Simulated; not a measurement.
Timings for CH5LiOSi2: HF and r²SCAN

CH5LiOSi2 has 10 atoms, and is taken here as neutral and with spin multiplicity 1. A run at the r²SCAN-D4/def2-SVP level (98 basis functions) took 1.6 s, on 2 threads of an Arm Neoverse V2. Every run below took under ten seconds.

Neighbour distances include: Si–O 1.61 to 1.81 Å, Si–C 1.76 Å, Li–Si 2.41 Å, Li–O 2.11 Å. Single points, run with an electronic-structure code. Each run used 2 threads of an Arm Neoverse V2.

Method     Basis                    Energy (hartree)  Wall time  Notes
r²SCAN-D4  def2-SVP (98 functions)  −702.47240        1.6 s      no search from other starts
HF         STO-3G (38 functions)    −692.67302        0.14 s

No cost ratio is given, since the runs differ in settings.

The r²SCAN-D4/def2-SVP run was launched with:
    dft run input.yaml --threads 2 --pin off --max-ram 4350MiB --events-out events.jsonl --progress --plain --runs-dir runs

Times are wall-clock times, each measured once on a host shared with other jobs, which makes it rough. The times of the program are those of a development build of December 2026. Unless noted, its times include a search for a lower state from other starts. Results belong to these settings; their convergence is not shown here.
